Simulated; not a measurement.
# The cost of calculations on CH4FSi2

CH4FSi2 has 8 atoms, and is taken here with a charge of +1 and with spin multiplicity 1. A run at the r²SCAN-D4/def2-SVP level (84 basis functions) needed 1.7 s, on 2 threads of an Arm Neoverse V1. Every run below took under ten seconds.

Neighbour distances: Si–C 1.85 to 2.05 Å, Si–H 1.49 Å, F–H 0.94 Å, C–H 1.09 Å. No bond of normal length joins CH3Si2 and HF, which come within 2.71 Å. Single points, computed with an electronic-structure code. Each run used 2 threads of an Arm Neoverse V1.

| Method | Basis | Energy (hartree) | Wall time | Notes |
| --- | --- | --- | --- | --- |
| r²SCAN-D4 | def2-SVP (84 functions) | −718.52212 | 1.7 s | no search from other starts |
| HF | STO-3G (32 functions) | −708.67517 | 0.14 s |  |

No ratio is drawn from the two times, since the runs differ in settings.

The r²SCAN-D4/def2-SVP run was launched with `dft run input.yaml --threads 2 --pin off --max-ram 4350MiB --events-out events.jsonl --progress --plain --runs-dir runs`.

Times are wall-clock times, each measured once on a shared host, where other jobs can slow it. The times of the program are those of a development build of December 2026. Unless noted, its times include a search for a lower state from other starts. The results hold for the settings shown, and need not be converged.
